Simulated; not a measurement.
# The cost of calculations on InAlN2H5F

InAlN2H5F has 10 atoms, and is taken here as neutral and with spin multiplicity 1. A run at the CCSD(T)/def2-SVP level (111 basis functions) finished in 14 s, on 2 threads of an Intel Xeon Platinum 8259CL (Cascade Lake).

Neighbour distances include: In–N 2.10 Å, Al–F 1.70 Å, Al–N 1.80 to 2.06 Å, Al–H 1.60 Å. Single points, run with an electronic-structure code. Settings: core potential. Each run used 2 threads of an Intel Xeon Platinum 8259CL (Cascade Lake).
- PBE0 (def2-TZVPD, 258 functions; also forces): 13 s; energy −644.85593 hartree, HOMO–LUMO gap 4.81 eV, dipole 5.01 D
- MP2 (def2-TZVPP, 255 functions; 12 frozen orbitals): 9.3 s; energy −643.70944 hartree, correlation energy −1.05324 hartree
- CCSD(T) (def2-SVP, 111 functions; 12 frozen orbitals): 14 s; energy −643.03960 hartree, correlation energy −0.73748 hartree

No ratio to PBE0/def2-TZVPD is drawn for MP2/def2-TZVPP or CCSD(T)/def2-SVP, since the runs differ in settings.

The CCSD(T)/def2-SVP run was launched with `dft run input.yaml --threads 2 --pin off --max-ram 4350MiB --events-out events.jsonl --progress --plain --runs-dir runs`.

Times are wall-clock times, each measured once on a host shared with other jobs, which makes it rough. The program was a development build of December 2026, and later builds may differ in speed. Unless noted, its times include a search for a lower state from other starts. The results hold for the settings shown, and need not be converged.
